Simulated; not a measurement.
How long does B3LYP take for ZrNH4OCl2F?

ZrNH4OCl2F has 10 atoms, and is taken here as neutral and with spin multiplicity 1. A geometry optimisation at the B3LYP-D4/def2-SVP level (129 basis functions) took 42 s, on 4 threads of an Arm Neoverse V1. Every run below took under five minutes.

Neighbour distances at the start include: Zr–Cl 2.36 Å, Zr–F 1.89 Å, Zr–O 2.02 Å, O–H 0.97 Å. No bond of normal length joins ZrHOCl2F and NH3, which come within 2.22 Å. Geometry optimisation, computed with an electronic-structure code. Settings: def2-SVP (129 functions); core potential. B3LYP-D4 took 42 s on 4 threads of an Arm Neoverse V1. Result: energy −1199.62417 hartree, dipole 5.53 D.

Neighbour distances at the start include: Zr–Cl 2.38 Å, Zr–F 1.89 Å, Zr–O 2.01 Å, O–H 0.95 Å. No bond of normal length joins ZrHOCl2F and NH3, which come within 2.22 Å. Geometry optimisation, run with an electronic-structure code. Settings: def2-SVP (129 functions); core potential. HF took 77 s on 2 threads of an Arm Neoverse V2. Result: energy −1196.49771 hartree, dipole 6.60 D.

The B3LYP-D4 run was launched with:
    dft run input.yaml --threads 4 --pin off --max-ram 5120MiB --backend cpu --events-out ev --progress --plain --runs-dir out

Each time is the wall time of a single run on a host shared with other jobs, which makes it rough. The times of the program are those of a development build of December 2026. Unless noted, its times include a search for a lower state from other starts. The results hold for the settings shown, and need not be converged.
